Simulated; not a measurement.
# C5H14Si at 2 levels of theory: results, times and hardware

C5H14Si (SMILES CCC(C)[SiH2]C) has 20 atoms, and is taken here as neutral and with spin multiplicity 1. A run at the r²SCAN-D4/def2-SVP level (158 basis functions) took 2.3 s, on 4 threads of an Arm Neoverse V1.

Neighbour distances: Si–C 1.90 to 1.92 Å, C–C 1.52 to 1.53 Å, Si–H 1.47 Å, C–H 1.09 to 1.10 Å. Single points, run with an electronic-structure code. Each one ran with 4 threads of an Arm Neoverse V1.

| Method | Basis | Energy (hartree) | Wall time | Notes |
| --- | --- | --- | --- | --- |
| r²SCAN-D4 | def2-SVP (158 functions) | −488.07136 | 2.3 s | no search from other starts |
| HF | STO-3G (48 functions) | −480.83384 | 0.22 s |  |

No ratio is drawn from the two times, since the runs differ in settings.

The r²SCAN-D4/def2-SVP run was launched with `dft run input.yaml --threads 4 --pin off --max-ram 7830MiB --events-out events.jsonl --progress --plain --runs-dir runs`.

Times are wall-clock times, each measured once on a shared host, where other jobs can slow it. The program was a development build of December 2026, and later builds may differ in speed. Unless noted, its times include a search for a lower state from other starts. Results belong to these settings; their convergence is not shown here.
